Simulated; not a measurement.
# Timings for CrC64: r²SCAN and HSE06

The system is a supercell of composition CrC64 with a charge of +1 per cell. A run at the HSE06 level (65 atoms, 1×1×1 shifted k mesh) needed 1.9 min, on 7 threads of an Arm Neoverse V2. Every run below took under five minutes.

Cell: 65 atoms, edges of 7.108 Å, angles of 90°, 5.52 Å³ per atom. Single points with forces, populations and analysis of states, run with an electronic-structure code. Settings: a 1×1×1 shifted k mesh; spin-polarised; symmetry off.

| Method | Basis | Gap (eV) | Largest force (eV/Å) | Net moment (μB) | Wall time | Hardware |
| --- | --- | --- | --- | --- | --- | --- |
| r²SCAN | PAW, 500 eV | 1.00 | 0.345 | 1.00 | 4.5 s | 1 × NVIDIA GB200 + 8 threads, Arm Neoverse V2 |
| HSE06 | PAW, 420 eV | – | 0.536 | – | 1.9 min | 7 threads, Arm Neoverse V2 |
| HSE06 | PAW, 420 eV | – | 0.539 | – | 10 s | 1 × NVIDIA GB200 + 8 threads, Arm Neoverse V2 |

No ratio to r²SCAN is drawn for HSE06 (CPU) or HSE06 (GPU), since the runs differ in hardware or settings. At one k point in this cell, the results of HSE06 (CPU) and HSE06 (GPU) may be off.

The HSE06 (CPU) run was launched with `dft run in.yaml --threads 7 --pin off --max-ram 13300MiB --runs-dir r --events-out ev --progress --plain`.

Times are wall-clock times, each measured once on a host shared with other jobs, which makes it rough. Other jobs may have used the GPU too. The program was a development build of December 2026, and later builds may differ in speed. With spin, its times can include a search for a lower state. Gaps lie between the cell's highest filled and lowest empty level on the k mesh. The 1×1×1 mesh is coarse, and a denser one would cost more. The results hold for the settings shown, and need not be converged.
